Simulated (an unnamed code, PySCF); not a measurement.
# C4H13PSi at 3 levels of theory: results, times and hardware

C4H13PSi (SMILES CCC(C)P[SiH3]) has 19 atoms, and is taken here as neutral and with spin multiplicity 1.

Neighbour distances include: Si–P 2.23 Å, C–P 1.88 Å, C–C 1.52 to 1.53 Å, P–H 1.39 Å. Single points, computed with the unnamed code. Hardware for each run: 4 threads of an Arm Neoverse V2.
- r²SCAN-D4 (def2-SVP, 157 functions; no search from other starts): 1.9 s; energy −790.62274 hartree
- HF (STO-3G, 51 functions): 0.18 s; energy −779.74223 hartree

No cost ratio is given, since the runs differ in settings.

Another geometry was used too. Neighbour distances include: Si–P 2.24 Å, C–P 1.88 Å, C–C 1.52 to 1.53 Å, P–H 1.39 Å. NMR calculation with field gradients, run with PySCF 2.14.0 (with in-house routines). Settings: pcSseg-1 (181 functions); density fitting; PBE0. Result: mean C shielding 160.4 ppm, mean H shielding 29.74 ppm, HOMO–LUMO gap 7.12 eV.

The r²SCAN-D4/def2-SVP run was launched with `dft run input.yaml --threads 4 --pin off --max-ram 7830MiB --events-out events.jsonl --progress --plain --runs-dir runs`.

Each time is the wall time of a single run on a shared host, where other jobs can slow it. The times of the unnamed code are those of a development build of December 2026. Unless noted, its times include a search for a lower state from other starts. Results belong to these settings; their convergence is not shown here.
